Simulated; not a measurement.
# C2H2P at 3 levels of theory: results, times and hardware

C2H2P (SMILES [CH2+]C#P) has 5 atoms, and is taken here with a charge of +1 and with spin multiplicity 1. A run at the CCSD(T)/def2-TZVPP level (132 basis functions) needed 28 s, on 1 thread of an AMD EPYC (Zen 3). Every run below took under a minute.

Neighbour distances: C–P 1.58 Å, C–C 1.34 Å, C–H 1.10 Å. Single points, run with an electronic-structure code. Each one ran with 1 thread of an AMD EPYC (Zen 3).

| Method | Basis | Energy (hartree) | Correlation energy (hartree) | HOMO–LUMO gap (eV) | Wall time | Notes |
| --- | --- | --- | --- | --- | --- | --- |
| PBE0 | def2-TZVPD (135 functions) | −418.17431 | – | 3.49 | 6.9 s | also forces |
| CCSD(T) | def2-TZVPP (132 functions) | −417.77594 | −0.46745 | – | 28 s | 7 frozen orbitals |

No cost ratio is given, since the runs differ in settings.

Another geometry was used too. Neighbour distances: C–P 1.61 Å, C–C 1.31 Å, C–H 1.09 Å. Single point, computed with an electronic-structure code. Settings: def2-SVP (56 functions); no search from other starts. r²SCAN-D4 took 2.1 s on 1 thread of an AMD EPYC (Zen 3). Result: energy −418.12223 hartree, HOMO–LUMO gap 1.74 eV.

The CCSD(T)/def2-TZVPP run was launched with `dft run input.yaml --threads 1 --pin off --max-ram 2610MiB --events-out events.jsonl --progress --plain --runs-dir runs`.

Times are wall-clock times, each measured once on a shared host, where other jobs can slow it. The program was a development build of December 2026, and later builds may differ in speed. Unless noted, its times include a search for a lower state from other starts. Results belong to these settings; their convergence is not shown here.
